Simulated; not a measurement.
# Cd5Te5: results and run times by method

The system is an interface cell of composition Cd5Te5. A relaxation of the atoms and part of the cell at the r²SCAN level (10 atoms, 9×9×2 k mesh) took 3.8 min, on 4 threads of an Arm Neoverse V2. Every run below took under five minutes.

Starting cell: 10 atoms, edges of 4.637, 4.637 and 18.932 Å, angles of 90°, 90° and 120°. Relaxation of the atoms and part of the cell, run with an electronic-structure code. Further output: fields on a grid. Settings: plane waves to 500 eV with PAW (an earlier set); a 9×9×2 k mesh; no spin polarisation. r²SCAN took 3.8 min on 4 threads of an Arm Neoverse V2. Result: gap 1.18 eV.

Another structure of this composition, at the start: 10 atoms, edges of 4.680, 4.680 and 19.107 Å, angles of 90°, 90° and 120°. Relaxation of the atoms and part of the cell, run with an electronic-structure code. Further output: fields on a grid. Settings: plane waves to 420 eV with PAW (an earlier set); a 9×9×2 k mesh; no spin polarisation. PBE took 1.8 min on 4 threads of an Intel Xeon at 2.7 GHz. Result: gap 0.59 eV.

The r²SCAN run was launched with `dft run input.yaml --threads 4 --pin off --max-ram 12288MiB --backend cpu --events-out ev --progress --plain --runs-dir out`.

Times are wall-clock times, each measured once on a host shared with other jobs, which makes it rough. The program was a development build of December 2026, and later builds may differ in speed. Gaps lie between the cell's highest filled and lowest empty level on the k mesh. Results belong to these settings; their convergence is not shown here.
